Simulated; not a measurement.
Cd32Te33 at 2 levels of theory: results, times and hardware

The system is a supercell of composition Cd32Te33 with a charge of +1 per cell. A run at the HSE06 level (65 atoms, 1×1×1 shifted k mesh) needed 2.7 min, on one NVIDIA H100 GPU and 11 threads of an AMD EPYC 7R13 (Zen 3). Every run below took under five minutes.

Cell: 65 atoms, edges of 12.979 Å, angles of 90°, 33.63 Å³ per atom. Single point with forces, populations, fields on a grid and analysis of states, run with an electronic-structure code. Settings: plane waves to 420 eV with PAW; a 1×1×1 shifted k mesh; spin-polarised; symmetry off. HSE06 took 2.7 min on one NVIDIA H100 GPU and 11 threads of an AMD EPYC 7R13 (Zen 3). Result: largest force 0.390 eV/Å.

At one k point in this cell, the results of HSE06 may be off.

Starting cell: 65 atoms, edges of 12.979 Å, angles of 90°, 33.63 Å³ per atom. Its atoms' positions may differ from those above. Relaxation of the atoms, computed with an electronic-structure code. Further output: populations. Settings: plane waves to 420 eV with PAW; a 1×1×1 shifted k mesh; spin-polarised; symmetry off. PBEsol took 23 s on one NVIDIA H100 GPU and 11 threads of an AMD EPYC 7R13 (Zen 3). Result: gap 0.25 eV, net moment 1.00 μB.

The HSE06 run was launched with:
    dft run in.yaml --threads 11 --pin off --max-ram 161500MiB --runs-dir r --events-out ev --progress --plain --backend cuda --devices 0, --max-vram 75GiB

Times are wall-clock times, each measured once on a host shared with other jobs, which makes it rough. Other jobs may have used the GPU too. The program was a development build of December 2026, and later builds may differ in speed. With spin, its times can include a search for a lower state. Gaps lie between the cell's highest filled and lowest empty level on the k mesh. The results hold for the settings shown, and need not be converged.
